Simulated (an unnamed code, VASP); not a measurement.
The cost of calculations on Sn

The system is a crystal of composition Sn. A relaxation of cell and atoms at the B3LYP level (1 atom, 5×5×5 k mesh) took 69 min in VASP, with 1 MPI rank on an Intel Xeon Platinum 8488C (Sapphire Rapids).

Starting cell: 1 atom, space group I4/mmm, edges of 3.316 Å, angles of 104.5°, 104.5° and 119.9°, 27.35 Å³ per atom. Relaxations of cell and atoms, run with VASP 6.6.1. Settings: plane waves to 600 eV with PAW (Sn_d); no spin polarisation.

Method  k mesh    Relaxed volume (Å³/atom)  Gap (eV)  Wall time  Hardware
PBE     10×10×10  27.73                     none      78 s       1 MPI rank, Intel Xeon Platinum 8559C (Emerald Rapids)
revPBE  10×10×10  28.41                     none      85 s       1 MPI rank, Intel Xeon Platinum 8559C (Emerald Rapids)
r²SCAN  8×8×8     27.11                     none      5.0 min    1 MPI rank, AMD EPYC 9R45 (Zen 5)
B3LYP   5×5×5     31.32                     none      69 min     1 MPI rank, Intel Xeon Platinum 8488C (Sapphire Rapids)
PBE0    5×5×5     27.72                     none      80 min     1 MPI rank, Intel Xeon Platinum 8259CL (Cascade Lake)

No ratio to PBE is drawn for r²SCAN, B3LYP or PBE0, since the runs differ in hardware and settings. The times of B3LYP and PBE0 include a first step with PBE, which took 4.8 s and 8.6 s. A busy host probably lengthened the run of B3LYP.

The cell is the same as at the start above. Single points with forces and stress, run with the unnamed code. Settings: no spin polarisation.

Method  Basis        k mesh  Gap (eV)  Pressure (GPa)  Hardware                                              Notes
PBE     PAW, 420 eV  6×6×6   none      1.4             2 threads, Intel Xeon Platinum 8259CL (Cascade Lake)  also bands on a path
r²SCAN  PAW, 500 eV  6×6×6   none      0.1             2 threads, Intel Xeon Platinum 8259CL (Cascade Lake)  also bands on a path
HF      PAW, 420 eV  5×5×5   none      8.0             1 × NVIDIA H100 + 2 threads, AMD EPYC 7R13 (Zen 3)
B3LYP   PAW, 420 eV  5×5×5   none      5.8             1 × NVIDIA H100 + 2 threads, AMD EPYC 7R13 (Zen 3)

No ratio to PBE is drawn for r²SCAN or B3LYP, since the runs differ in hardware or settings.

Each step of the B3LYP (VASP) run was launched with:
    mpirun -np 1 vasp_std > vasp.out

Times are wall-clock times, each measured once on a shared host, where other jobs can slow it. The unnamed code was a development build of December 2026. The 5×5×5 mesh is coarse, and a denser one would cost more. The results hold for the settings shown, and need not be converged.
